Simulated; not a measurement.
# How long does MP2 take for CHAlF2Si?

CHAlF2Si (SMILES [F][Al]([F])[C]#[SiH]) has 6 atoms, and is taken here as neutral and with spin multiplicity 1. A run at the MP2/def2-TZVPP level (191 basis functions) needed 9.0 s, on 1 thread of an Arm Neoverse V2.

Neighbour distances: Al–F 1.66 Å, Si–C 1.64 Å, Al–C 1.88 Å, Si–H 1.48 Å. Single points, computed with an electronic-structure code. Each one ran with 1 thread of an Arm Neoverse V2.

| Method | Basis | Energy (hartree) | Correlation energy (hartree) | HOMO–LUMO gap (eV) | Dipole (D) | Wall time | Notes |
| --- | --- | --- | --- | --- | --- | --- | --- |
| PBE0 | def2-TZVPD (212 functions) | −769.99240 | – | 4.17 | 4.81 | 13 s | also forces |
| MP2 | def2-TZVPP (191 functions) | −769.16761 | −0.84322 | – | – | 9.0 s | 13 frozen orbitals |
| CCSD(T) | def2-SVP (83 functions) | −768.53368 | −0.69813 | – | – | 6.6 s | 13 frozen orbitals |

No ratio to PBE0/def2-TZVPD is drawn for MP2/def2-TZVPP or CCSD(T)/def2-SVP, since the runs differ in settings.

The MP2/def2-TZVPP run was launched with `dft run input.yaml --threads 1 --pin off --max-ram 2610MiB --events-out events.jsonl --progress --plain --runs-dir runs`.

Times are wall-clock times, each measured once on a shared host, where other jobs can slow it. The program was a development build of December 2026, and later builds may differ in speed. Unless noted, its times include a search for a lower state from other starts. The results hold for the settings shown, and need not be converged.
